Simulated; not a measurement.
# Timings for AlNH8O: PBE, CCSD(T) and more

AlNH8O has 11 atoms, and is taken here as neutral and with spin multiplicity 1. A run at the CCSD(T)/def2-TZVPP level (216 basis functions) took 24 s, on 4 threads of an Intel Xeon Platinum 8375C (Ice Lake).

Neighbour distances include: Al–N 1.80 Å, Al–H 1.58 Å, O–H 0.96 to 0.98 Å, N–H 1.01 Å. No bond of normal length joins AlNH4, H2 and H2O, which come within 1.95 Å. The geometry need not be a minimum. Single points, run with an electronic-structure code. Each run used 4 threads of an Intel Xeon Platinum 8375C (Ice Lake).

| Method | Basis | Energy (hartree) | Correlation energy (hartree) | HOMO–LUMO gap (eV) | Wall time | Notes |
| --- | --- | --- | --- | --- | --- | --- |
| LDA | def2-TZVPP (216 functions) | −375.16236 | – | – | 0.70 s |  |
| PBE-D4 | def2-TZVPP (216 functions) | −376.98913 | – | – | 1.1 s |  |
| B97M-V | def2-TZVPP (216 functions) | −377.19704 | – | – | 3.4 s |  |
| r²SCAN-D4 | def2-TZVPP (216 functions) | −377.18583 | – | – | 1.6 s |  |
| HF | STO-3G (27 functions) | −371.16730 | – | – | 0.10 s |  |
| B3LYP-D4 | def2-TZVPP (216 functions) | −377.33335 | – | – | 1.2 s |  |
| PBE0-D4 | def2-TZVPP (216 functions) | −377.02015 | – | 7.66 | 1.3 s |  |
| ωB97M-V | def2-TZVPP (216 functions) | −377.19787 | – | – | 3.2 s |  |
| B2PLYP | def2-TZVPP (216 functions) | −377.06939 | – | – | 2.4 s | 7 frozen orbitals |
| MP2 | def2-QZVPP (424 functions) | −376.61807 | −0.65482 | – | 9.5 s | 7 frozen orbitals |
| RPA@PBE | def2-TZVPP (216 functions) | −376.93822 | −1.02821 | – | 3.2 s | 7 frozen orbitals |
| CCSD(T) | def2-TZVPP (216 functions) | −376.61372 | −0.66521 | – | 24 s | 7 frozen orbitals |

At the same numerical settings on the same kind of machine, B2PLYP/def2-TZVPP took about 2.2 times as long as PBE-D4/def2-TZVPP, RPA@PBE/def2-TZVPP about 3.1 times and CCSD(T)/def2-TZVPP about 22 times. No ratio to PBE-D4/def2-TZVPP is drawn for MP2/def2-QZVPP, since the runs differ in settings.

The CCSD(T)/def2-TZVPP run was launched with `dft run in.yaml --threads 4 --pin off --events-out ev --progress --plain --max-ram 9574MiB`.

Times are wall-clock times, each measured once on a host shared with other jobs, which makes it rough. The program was a development build of December 2026, and later builds may differ in speed. Unless noted, its times include a search for a lower state from other starts. The results hold for the settings shown, and need not be converged.
